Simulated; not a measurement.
How long does CCSD(T) take for C4H5NS?

C4H5NS has 11 atoms, and is taken here with a charge of +1 and with spin multiplicity 2. A run at the CCSD(T)/def2-TZVPP level (267 basis functions) took 11 s, on one NVIDIA H100 GPU and 2 threads of an AMD EPYC 7R13 (Zen 3). Every run below took under a minute.

Neighbour distances: C–S 1.71 to 1.73 Å, C–N 1.30 to 1.36 Å, C–C 1.36 to 1.49 Å, C–H 1.08 to 1.09 Å. Single points, computed with an electronic-structure code. Settings: unrestricted.

Method     Basis                       Energy (hartree)  Correlation energy (hartree)  Wall time  Hardware                                            Notes
PBE-D4     def2-TZVPP (267 functions)  −607.71722        –                             13 s       2 threads, AMD EPYC 7R13 (Zen 3)
r²SCAN-D4  def2-TZVPP (267 functions)  −607.99686        –                             25 s       2 threads, AMD EPYC 7R13 (Zen 3)
B3LYP-D4   def2-TZVPP (267 functions)  −608.17127        –                             17 s       2 threads, AMD EPYC 7R13 (Zen 3)
PBE0-D4    def2-TZVPP (267 functions)  −607.75894        –                             17 s       2 threads, AMD EPYC 7R13 (Zen 3)
ωB97M-V    def2-TZVPP (267 functions)  −608.03169        –                             47 s       2 threads, AMD EPYC 7R13 (Zen 3)
B2PLYP     def2-TZVPP (267 functions)  −607.82822        –                             25 s       2 threads, AMD EPYC 7R13 (Zen 3)                    10 frozen orbitals
MP2        def2-QZVPP (505 functions)  −607.20106        −1.02534                      6.0 s      1 × NVIDIA H100 + 2 threads, AMD EPYC 7R13 (Zen 3)  10 frozen orbitals
CCSD(T)    def2-TZVPP (267 functions)  −607.20885        −1.05343                      11 s       1 × NVIDIA H100 + 2 threads, AMD EPYC 7R13 (Zen 3)  10 frozen orbitals

No ratio to PBE-D4/def2-TZVPP is drawn for the higher levels, because of different hardware or settings or searches for a lower state.

The CCSD(T)/def2-TZVPP run was launched with:
    dft run in.yaml --threads 2 --pin off --events-out ev --progress --plain --max-ram 20480MiB --backend cuda --devices 0, --max-vram 18GiB

Each time is the wall time of a single run on a shared host, where other jobs can slow it. Other jobs may have used the GPU too. The program was a development build of December 2026, and later builds may differ in speed. Unless noted, its times include a search for a lower state from other starts. The results hold for the settings shown, and need not be converged.
